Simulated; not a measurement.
# What PBE and CCSD(T) cost for SiH2I

SiH2I has 4 atoms, and is taken here with a charge of +1 and with spin multiplicity 1. A run at the CCSD(T)/def2-TZVPP level (120 basis functions) needed 7.0 s, on 2 threads of an Arm Neoverse V1. Every run below took under ten seconds.

Neighbour distances: Si–I 2.44 Å, I–H 1.70 Å. Single points, run with an electronic-structure code. Settings: def2-TZVPP (120 functions); core potential. Each run used 2 threads of an Arm Neoverse V1.
- PBE-D4: 3.4 s; energy −587.77897 hartree
- r²SCAN-D4: 4.8 s; energy −588.01151 hartree
- B3LYP-D4: 1.3 s; energy −588.04858 hartree
- PBE0-D4: 1.1 s; energy −587.81677 hartree, HOMO–LUMO gap 2.41 eV
- ωB97M-V: 4.5 s; energy −587.87500 hartree
- CCSD(T) (9 frozen orbitals): 7.0 s; energy −586.90644 hartree, correlation energy −0.63517 hartree

At the same numerical settings on the same kind of machine, r²SCAN-D4 took about 1.4 times as long as PBE-D4, ωB97M-V about 1.3 times and CCSD(T) about 2.1 times.

The CCSD(T) run was launched with `dft run in.yaml --threads 2 --pin off --events-out ev --progress --plain --max-ram 4352MiB`.

Times are wall-clock times, each measured once on a shared host, where other jobs can slow it. The times of the program are those of a development build of December 2026. Unless noted, its times include a search for a lower state from other starts. Results belong to these settings; their convergence is not shown here.
